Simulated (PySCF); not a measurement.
# C8H10FN at 2 levels of theory: results, times and hardware

C8H10FN (SMILES CN(C)c1cccc(F)c1) has 20 atoms, and is taken here as neutral and with spin multiplicity 1. An NMR calculation at the PBE0/pcSseg-1 level (220 basis functions) finished in 60 s in PySCF, on 1 thread of an Intel Xeon at 2.7 GHz. Every run below took under five minutes.

Neighbour distances: C–F 1.34 Å, C–N 1.37 to 1.44 Å, C–C 1.39 to 1.41 Å, C–H 1.09 to 1.11 Å. NMR calculations, run with PySCF 2.14.0 (with in-house routines). Settings: pcSseg-1 (220 functions); density fitting. Hardware for each run: 1 thread of an Intel Xeon at 2.7 GHz.
- PBE0 (continuum solvent, chloroform): 60 s; mean C shielding 77.2 ppm, mean H shielding 26.80 ppm, HOMO–LUMO gap 5.58 eV
- ωB97X-D: 75 s; mean C shielding 75.9 ppm, mean H shielding 27.03 ppm, HOMO–LUMO gap 9.12 eV

No ratio is drawn from the two times, since the runs differ in settings.

Each time is the wall time of a single run on a host shared with other jobs, which makes it rough. Results belong to these settings; their convergence is not shown here.
